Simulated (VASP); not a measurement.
# SrCu2B2 at 2 levels of theory: results, times and hardware

The system is a crystal of composition SrCu2B2. A run at the r²SCAN level (5 atoms, 9×9×7 k mesh) finished in 42 min in VASP, with 1 MPI rank on an AMD EPYC (Zen 5).

Cell: 5 atoms, space group I4/mmm, edges of 3.879, 3.879 and 5.371 Å, angles of 68.8°, 68.8° and 90°, 13.90 Å³ per atom. Single point with forces and stress, run with VASP 6.6.1. Settings: plane waves to 660 eV with PAW (B, Cu, Sr_sv); a 9×9×7 k mesh; no spin polarisation; symmetry off. r²SCAN took 42 min with 1 MPI rank on an AMD EPYC (Zen 5). Result: no gap, pressure −4.7 GPa, largest force 0.095 eV/Å.

The time of r²SCAN includes a first step with PBE, which took 19 min.

Another cell: 5 atoms, space group I4/mmm, edges of 3.954, 3.954 and 5.474 Å, angles of 68.8°, 68.8° and 90°, 14.71 Å³ per atom. Single point with forces, stress and fields on a grid, run with VASP 6.6.1. Settings: plane waves to 520 eV with PAW (B, Cu, Sr_sv); a 9×9×9 k mesh; no spin polarisation. PBE took 3.1 min with 1 MPI rank on an Intel Xeon Platinum 8488C (Sapphire Rapids). Result: no gap, pressure −7.7 GPa.

Each step of the r²SCAN run was launched with `mpirun -np 1 vasp_std > vasp.out`.

Times are wall-clock times, each measured once on a host shared with other jobs, which makes it rough. Results belong to these settings; their convergence is not shown here.
